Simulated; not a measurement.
# How long does CCSD(T) take for AlSiH7O?

AlSiH7O has 10 atoms, and is taken here as neutral and with spin multiplicity 1. A run at the CCSD(T)/def2-TZVPP level (213 basis functions) finished in 52 s, on 2 threads of an Arm Neoverse V1. Every run below took under a minute.

Neighbour distances include: Al–Si 2.47 Å, Al–O 2.03 Å, Si–H 1.49 to 1.51 Å, Al–H 1.59 to 1.60 Å. Single points, run with an electronic-structure code. Each run used 2 threads of an Arm Neoverse V1.

| Method | Basis | Energy (hartree) | Correlation energy (hartree) | HOMO–LUMO gap (eV) | Wall time | Notes |
| --- | --- | --- | --- | --- | --- | --- |
| BLYP-D4 | def2-TZVPP (213 functions) | −611.38704 | – | – | 2.5 s |  |
| PBE-D4 | def2-TZVPP (213 functions) | −611.02468 | – | – | 2.2 s |  |
| B97M-V | def2-TZVPP (213 functions) | −611.25391 | – | – | 10 s |  |
| r²SCAN-D4 | def2-TZVPP (213 functions) | −611.30883 | – | – | 4.3 s |  |
| B3LYP-D4 | def2-TZVPP (213 functions) | −611.46825 | – | – | 2.7 s |  |
| PBE0-D4 | def2-TZVPP (213 functions) | −611.08408 | – | 6.19 | 3.0 s |  |
| ωB97M-V | def2-TZVPP (213 functions) | −611.31696 | – | – | 11 s |  |
| B2PLYP | def2-TZVPP (213 functions) | −611.10717 | – | – | 5.5 s | 11 frozen orbitals |
| MP2 | def2-QZVPP (407 functions) | −610.38032 | −0.51966 | – | 19 s | 11 frozen orbitals |
| RPA@PBE | def2-TZVPP (213 functions) | −610.67411 | −0.87742 | – | 5.0 s | 11 frozen orbitals |
| CCSD(T) | def2-TZVPP (213 functions) | −610.38869 | −0.54809 | – | 52 s | 11 frozen orbitals |

With matching settings and hardware, B2PLYP/def2-TZVPP took about 2.4 times as long as PBE-D4/def2-TZVPP, RPA@PBE/def2-TZVPP about 2.2 times and CCSD(T)/def2-TZVPP about 23 times. No ratio to PBE-D4/def2-TZVPP is drawn for MP2/def2-QZVPP, since the runs differ in settings.

The CCSD(T)/def2-TZVPP run was launched with `dft run in.yaml --threads 2 --pin off --events-out ev --progress --plain --max-ram 4352MiB`.

Each time is the wall time of a single run on a host shared with other jobs, which makes it rough. The program was a development build of December 2026, and later builds may differ in speed. Unless noted, its times include a search for a lower state from other starts. The results hold for the settings shown, and need not be converged.
